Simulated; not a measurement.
# What PBE and HSE06 cost for W17S35F

The system is a supercell of composition W17S35F with a charge of −2 per cell. A run at the HSE06 level (53 atoms, 1×1×1 shifted k mesh) finished in 71 s, on one NVIDIA H100 GPU and 2 threads of an AMD EPYC 7R13 (Zen 3), building on an earlier run. Every run below took under five minutes.

Cell: 53 atoms, edges of 9.381, 9.381 and 12.165 Å, angles of 90°, 90° and 120°, 17.49 Å³ per atom. Single points with forces, computed with an electronic-structure code. Settings: a 1×1×1 shifted k mesh; spin-polarised; total moment held. Each run used one NVIDIA H100 GPU and 2 threads of an AMD EPYC 7R13 (Zen 3).
- LDA (plane waves to 420 eV with PAW (an earlier set)): 5.7 s; gap 0.13 eV, largest force 0.645 eV/Å, net moment 1.00 μB
- PBE (plane waves to 550 eV with PAW (an earlier set)): 6.6 s; gap 0.22 eV, largest force 0.031 eV/Å, net moment 1.00 μB
- r²SCAN (plane waves to 500 eV with PAW (an earlier set)): 9.8 s; gap 0.39 eV, largest force 0.310 eV/Å, net moment 1.00 μB
- HSE06 (plane waves to 420 eV with PAW (an earlier set); started from an earlier run; also populations, field gradients and analysis of states): 71 s; gap 0.84 eV, largest force 0.545 eV/Å, net moment 1.00 μB

No ratio to PBE is drawn for r²SCAN or HSE06, since the runs differ in settings. From LDA to HSE06 the gap goes from 0.13 to 0.84 eV. At one k point in this cell, the results of HSE06 may be off.

Each time is the wall time of a single run on a host shared with other jobs, which makes it rough. Other jobs may have used the GPU too. The times of the program are those of a development build of December 2026. With spin, its times can include a search for a lower state. Gaps lie between the cell's highest filled and lowest empty level on the k mesh. The 1×1×1 mesh is coarse, and a denser one would cost more. The results hold for the settings shown, and need not be converged.
